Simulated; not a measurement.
How long does CCSD(T) take for BBrF?

BBrF (SMILES F[B]Br) has 3 atoms, and is taken here as neutral and with spin multiplicity 2. A run at the CCSD(T)/def2-TZVPP level (110 basis functions) finished in 7.0 s, on 4 threads of an Arm Neoverse V1.

Neighbour distances: B–Br 1.91 Å, B–F 1.30 Å. Single points, computed with an electronic-structure code. Settings: unrestricted. Hardware for each run: 4 threads of an Arm Neoverse V1.

Method     Basis                       Energy (hartree)  Correlation energy (hartree)  Dipole (D)  Wall time  Notes
LDA        def2-TZVPP (110 functions)  −2694.44330       –                             –           0.50 s
BLYP-D4    def2-TZVPP (110 functions)  −2698.93047       –                             –           0.85 s
B97M-V     def2-TZVPP (110 functions)  −2698.42498       –                             –           3.4 s
r²SCAN-D4  def2-TZVPP (110 functions)  −2698.84719       –                             0.04        2.2 s      also forces
BHLYP-D4   def2-TZVPP (110 functions)  −2698.86245       –                             –           1.1 s
HSE06-D4   def2-TZVPP (110 functions)  −2698.48780       –                             –           1.3 s
PBE0-D4    def2-TZVPP (110 functions)  −2698.48891       –                             –           1.1 s
B2PLYP     def2-TZVPP (110 functions)  −2698.45599       –                             –           1.6 s      11 frozen orbitals
MP2        def2-QZVPP (203 functions)  −2697.61850       −0.93870                      –           3.4 s      11 frozen orbitals
RPA@PBE    def2-TZVPP (110 functions)  −2697.48873       −0.90386                      –           1.3 s      11 frozen orbitals
CCSD(T)    def2-TZVPP (110 functions)  −2697.24621       −0.62135                      –           7.0 s      11 frozen orbitals
CCSDT      6-31G (45 functions)        −2696.49382       −0.34209                      –           23 s       11 frozen orbitals

No ratio to LDA/def2-TZVPP is drawn for the higher levels, because of different settings or searches for a lower state.

The CCSD(T)/def2-TZVPP run was launched with:
    dft run in.yaml --threads 4 --pin off --events-out ev --progress --plain --max-ram 10444MiB

Times are wall-clock times, each measured once on a shared host, where other jobs can slow it. The program was a development build of December 2026, and later builds may differ in speed. Unless noted, its times include a search for a lower state from other starts. The results hold for the settings shown, and need not be converged.
